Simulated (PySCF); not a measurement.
# CH9B3N4 at 3 levels of theory: results, times and hardware

CH9B3N4 (SMILES CNB1NBNBN1) has 17 atoms, and is taken here as neutral and with spin multiplicity 1. An NMR calculation at the B3LYP/pcSseg-1 level (181 basis functions) needed 23 s in PySCF, on 1 thread of an Arm Neoverse V2.

Neighbour distances include: C–N 1.44 Å, B–N 1.41 to 1.44 Å, N–H 1.01 Å, C–H 1.09 to 1.10 Å. NMR calculations with field gradients, computed with PySCF 2.14.0 (with in-house routines). Settings: density fitting. Hardware for each run: 1 thread of an Arm Neoverse V2.
- HCTH407 (6-31G*, 130 functions; also fields on a grid): 26 s; mean C shielding 161.2 ppm, mean H shielding 28.89 ppm, HOMO–LUMO gap 5.32 eV
- B3LYP (pcSseg-1, 181 functions): 23 s; mean C shielding 150.5 ppm, mean H shielding 28.16 ppm, HOMO–LUMO gap 6.88 eV
- PBE0 (pcSseg-1, 181 functions; also fields on a grid): 25 s; mean C shielding 156.2 ppm, mean H shielding 27.99 ppm, HOMO–LUMO gap 7.32 eV

No ratio to HCTH407/6-31G* is drawn for B3LYP/pcSseg-1 or PBE0/pcSseg-1, since the runs differ in settings.

Times are wall-clock times, each measured once on a shared host, where other jobs can slow it. Results belong to these settings; their convergence is not shown here.
